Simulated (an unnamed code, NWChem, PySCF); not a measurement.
# How long does CCSD(T) take for C5H10?

C5H10 (SMILES CC1(C)CC1) has 15 atoms, and is taken here as neutral and with spin multiplicity 1. A run at the CCSD(T)/def2-TZVPP level (295 basis functions) finished in 13 min in the unnamed code, on 4 threads of an Arm Neoverse V1.

Neighbour distances: C–C 1.50 to 1.51 Å, C–H 1.08 to 1.09 Å. Single points, computed with the unnamed code. Each run used 4 threads of an Arm Neoverse V1.

| Method | Basis | Energy (hartree) | Correlation energy (hartree) | HOMO–LUMO gap (eV) | Dipole (D) | Wall time | Notes |
| --- | --- | --- | --- | --- | --- | --- | --- |
| LDA | def2-TZVPP (295 functions) | −194.72795 | – | 6.80 | – | 1.6 s |  |
| revPBE-D4 | def2-TZVPP (295 functions) | −196.57281 | – | 6.90 | – | 2.6 s |  |
| B97M-V | def2-TZVPP (295 functions) | −196.60940 | – | 7.30 | – | 13 s |  |
| r²SCAN-D4 | def2-TZVPP (295 functions) | −196.47641 | – | 7.85 | 0.12 | 6.5 s | also forces |
| HSE06-D4 | def2-TZVPP (295 functions) | −196.35108 | – | 8.13 | – | 3.7 s |  |
| PBE0-D4 | def2-TZVPP (295 functions) | −196.36462 | – | 8.90 | – | 3.5 s |  |
| r²SCAN0-D4 | def2-TZVPP (295 functions) | −196.46375 | – | 9.56 | – | 6.5 s |  |
| B2PLYP | def2-TZVPP (295 functions) | −196.40586 | – | – | – | 7.0 s | 5 frozen orbitals |
| MP2 | def2-QZVPP (585 functions) | −196.13559 | −0.92059 | – | – | 35 s | 5 frozen orbitals |
| RPA@PBE | def2-TZVPP (295 functions) | −196.61311 | −1.45064 | – | – | 7.0 s | 5 frozen orbitals |
| CCSD(T) | def2-TZVPP (295 functions) | −196.15999 | −0.95411 | – | – | 13 min | 5 frozen orbitals |

At the same numerical settings on the same kind of machine, B2PLYP/def2-TZVPP took about 4.2 times as long as LDA/def2-TZVPP, RPA@PBE/def2-TZVPP about 4.2 times and CCSD(T)/def2-TZVPP about 460 times. No ratio to LDA/def2-TZVPP is drawn for r²SCAN-D4/def2-TZVPP or MP2/def2-QZVPP, since the runs differ in settings.

Neighbour distances: C–C 1.50 to 1.51 Å, C–H 1.08 to 1.09 Å. Single points, run with NWChem 7.3.0. Settings: 6-31G* (90 functions). Each run used 1 thread of an Intel Xeon Platinum 8175M (Skylake).

| Method | Energy (hartree) | Correlation energy (hartree) | HOMO–LUMO gap (eV) | Dipole (D) | Notes |
| --- | --- | --- | --- | --- | --- |
| PBE | −196.23560 | – | 7.94 | 0.10 | also forces |
| HF | −195.13128 | – | 16.73 | 0.10 | also forces |
| PBE0 | −196.28048 | – | 10.22 | 0.10 | also forces |
| MP2 | −195.78193 | −0.65065 | – | – | 5 frozen orbitals; also forces |
| CCSD(T) | −195.86061 | −0.72933 | – | – | 5 frozen orbitals |

On like hardware and at like settings, PBE0 took about as long as PBE. No ratio to PBE is drawn for MP2 or CCSD(T), since the runs differ in settings. MP2 gives 89 % of the correlation energy of CCSD(T).

The geometry is the same as just above. Single points, computed with PySCF 2.14.0.

| Method | Basis | Energy (hartree) | Correlation energy (hartree) | HOMO–LUMO gap (eV) | Dipole (D) | Notes |
| --- | --- | --- | --- | --- | --- | --- |
| r²SCAN | aug-cc-pVDZ (205 functions) | −196.41847 | – | 6.77 | 0.13 | also forces |
| B3LYP | 6-31G* (90 functions) | −196.52476 | – | 9.64 | 0.10 |  |
| B2PLYP | 6-31G* (90 functions) | −196.26047 | – | – | – | 5 frozen orbitals |
| MP2 | 6-31G (65 functions) | −195.50551 | −0.45653 | – | – | 5 frozen orbitals; also forces |
| CCSD(T) | def2-SVP (120 functions) | −195.79585 | −0.79919 | – | – | 5 frozen orbitals |

With matching settings and hardware, B2PLYP/6-31G* took about as long as B3LYP/6-31G*. No ratio to B3LYP/6-31G* is drawn for MP2/6-31G or CCSD(T)/def2-SVP, since the runs differ in hardware and settings.

The CCSD(T)/def2-TZVPP run was launched with `dft run in.yaml --threads 4 --pin off --events-out ev --progress --plain --max-ram 10444MiB`.

Times are wall-clock times, each measured once on a host shared with other jobs, which makes it rough. The times of the unnamed code are those of a development build of December 2026. Unless noted, its times include a search for a lower state from other starts. The results hold for the settings shown, and need not be converged.
